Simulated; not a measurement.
# How long does r²SCAN take for Sb3Se?

The system is a crystal of composition Sb3Se. A run at the r²SCAN level (4 atoms, 12×12×12 k mesh) took 2.3 min, on 1 thread of an Arm Neoverse V1. Every run below took under five minutes.

Cell: 4 atoms, space group Im-3m, edges of 5.300 Å, angles of 109.5°, 28.65 Å³ per atom. Single points with forces, stress, bands on a path, DOS, Bader charges, populations and fields on a grid, run with an electronic-structure code. Settings: a 12×12×12 k mesh; no spin polarisation. Each one ran with 1 thread of an Arm Neoverse V1.

| Method | Basis | Gap (eV) | Pressure (GPa) | Wall time |
| --- | --- | --- | --- | --- |
| PBE | PAW, 420 eV | none | 0.0 | 81 s |
| r²SCAN | PAW, 500 eV | none | −1.1 | 2.3 min |

No ratio is drawn from the two times, since the runs differ in settings.

The r²SCAN run was launched with `dft run input.yaml --threads 1 --pin off --max-ram 2560MiB --backend cpu --events-out ev --progress --plain --runs-dir out`.

Each time is the wall time of a single run on a host shared with other jobs, which makes it rough. The times of the program are those of a development build of December 2026. The results hold for the settings shown, and need not be converged.
